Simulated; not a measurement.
# What PBE and PBE0 cost for C2H3ClCuN

C2H3ClCuN has 8 atoms, and is taken here as neutral and with spin multiplicity 3, which need not be its ground state. A run at the PBE0-D4/def2-TZVP level (193 basis functions) took 57 s, on 4 threads of an Arm Neoverse V1. Every run below took under five minutes.

Neighbour distances: Cu–Cl 2.09 Å, Cu–C 1.79 Å, C–N 1.17 to 1.41 Å, C–H 1.10 Å. Single points, computed with an electronic-structure code. Settings: def2-TZVP (193 functions); unrestricted; no search from other starts. Each one ran with 4 threads of an Arm Neoverse V1.
- PBE-D4 (started from an earlier run): 51 s; energy −2232.86759 hartree
- r²SCAN-D4 (started from an earlier run): 99 s; energy −2233.34062 hartree
- PBE0-D4: 57 s; energy −2232.90252 hartree

No ratio to PBE-D4 is drawn for r²SCAN-D4 or PBE0-D4, because of different settings or a start from an earlier run.

The PBE0-D4 run was launched with `dft run in.yaml --threads 4 --pin off --events-out ev --progress --plain --max-ram 3916MiB`.

Each time is the wall time of a single run on a host shared with other jobs, which makes it rough. The times of the program are those of a development build of December 2026. Results belong to these settings; their convergence is not shown here.
